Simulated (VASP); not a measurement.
# Sn2C3 at 2 levels of theory: results, times and hardware

The system is a crystal of composition Sn2C3. A run at the r²SCAN level (10 atoms, 6×6×6 k mesh) finished in 25 min in VASP, with 1 MPI rank on an Intel Xeon.

Cell: 10 atoms, space group R3m, edges of 7.137 Å, angles of 56.9°, 23.86 Å³ per atom. Single points with forces, stress and fields on a grid, run with VASP 6.6.1. Settings: plane waves to 520 eV with PAW (C, Sn_d); a 6×6×6 k mesh; no spin polarisation.

| Method | Gap (eV) | Pressure (GPa) | Largest force (eV/Å) | Wall time | Hardware |
| --- | --- | --- | --- | --- | --- |
| PBE | 1.12 | 0.1 | 0.051 | 8.7 min | 1 MPI rank, Intel Xeon Platinum 8488C (Sapphire Rapids) |
| r²SCAN | 1.29 | −1.4 | 0.256 | 25 min | 1 MPI rank, Intel Xeon |

No ratio is drawn from the two times, since the runs differ in hardware. From PBE to r²SCAN the gap goes from 1.12 to 1.29 eV. The time of r²SCAN includes a first step with PBE, which took 6.9 min.

Each step of the r²SCAN run was launched with `mpirun -np 1 vasp_std > vasp.out`.

Each time is the wall time of a single run on a host shared with other jobs, which makes it rough. Gaps are read on the k mesh, which can miss the band edges. The results hold for the settings shown, and need not be converged.
